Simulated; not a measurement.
What HF and PBE0 cost for ZrH2SF4

ZrH2SF4 has 8 atoms, and is taken here as neutral and with spin multiplicity 1. A geometry optimisation at the PBE0-D4/def2-SVP level (115 basis functions) needed 29 s, on 2 threads of an Intel Xeon 6975P-C (Granite Rapids).

Neighbour distances at the start: Zr–S 2.53 Å, Zr–F 1.88 to 1.89 Å, S–H 1.35 Å, F–H 0.93 Å. No bond of normal length joins ZrHSF3 and HF, which come within 2.59 Å. Geometry optimisation, computed with an electronic-structure code. Settings: def2-SVP (115 functions); core potential. PBE0-D4 took 29 s on 2 threads of an Intel Xeon 6975P-C (Granite Rapids). Result: energy −845.17535 hartree, dipole 1.97 D.

Neighbour distances at the start: Zr–S 2.54 Å, Zr–F 1.89 to 1.90 Å, S–H 1.34 Å, F–H 0.91 Å. No bond of normal length joins ZrHSF3 and HF, which come within 2.60 Å. Geometry optimisation, run with an electronic-structure code. Settings: def2-SVP (115 functions); core potential. HF took 55 s on 2 threads of an Arm Neoverse V1. Result: energy −842.84652 hartree, dipole 2.58 D.

The PBE0-D4 run was launched with:
    dft run input.yaml --threads 2 --pin off --max-ram 3072MiB --backend cpu --events-out ev --progress --plain --runs-dir out

Each time is the wall time of a single run on a shared host, where other jobs can slow it. The program was a development build of December 2026, and later builds may differ in speed. Unless noted, its times include a search for a lower state from other starts. The results hold for the settings shown, and need not be converged.
